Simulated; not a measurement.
# Timings for C2H2LiO: HF and r²SCAN

C2H2LiO (SMILES [LiH-][O+]=C=[CH]) has 6 atoms, and is taken here as neutral and with spin multiplicity 2. A run at the r²SCAN-D4/def2-SVP level (61 basis functions) finished in 7.5 s, on 1 thread of an Intel Xeon at 2.5 GHz (Skylake/Cascade Lake).

Neighbour distances include: C–O 1.21 Å, C–C 1.23 Å, Li–O 1.74 Å, C–H 1.05 Å. Single points, computed with an electronic-structure code. Settings: unrestricted. Each one ran with 1 thread of an Intel Xeon at 2.5 GHz (Skylake/Cascade Lake).

| Method | Basis | Energy (hartree) | Wall time | Notes |
| --- | --- | --- | --- | --- |
| r²SCAN-D4 | def2-SVP (61 functions) | −159.82966 | 7.5 s | no search from other starts |
| HF | STO-3G (22 functions) | −157.02180 | 1.8 s |  |

No ratio is drawn from the two times, since the runs differ in settings. ⟨S²⟩ of the unrestricted determinant reaches 1.00, against 0.75 for a pure spin state.

The r²SCAN-D4/def2-SVP run was launched with `dft run input.yaml --threads 1 --pin off --max-ram 2610MiB --events-out events.jsonl --progress --plain --runs-dir runs`.

Each time is the wall time of a single run on a host shared with other jobs, which makes it rough. The times of the program are those of a development build of December 2026. Unless noted, its times include a search for a lower state from other starts. Results belong to these settings; their convergence is not shown here.
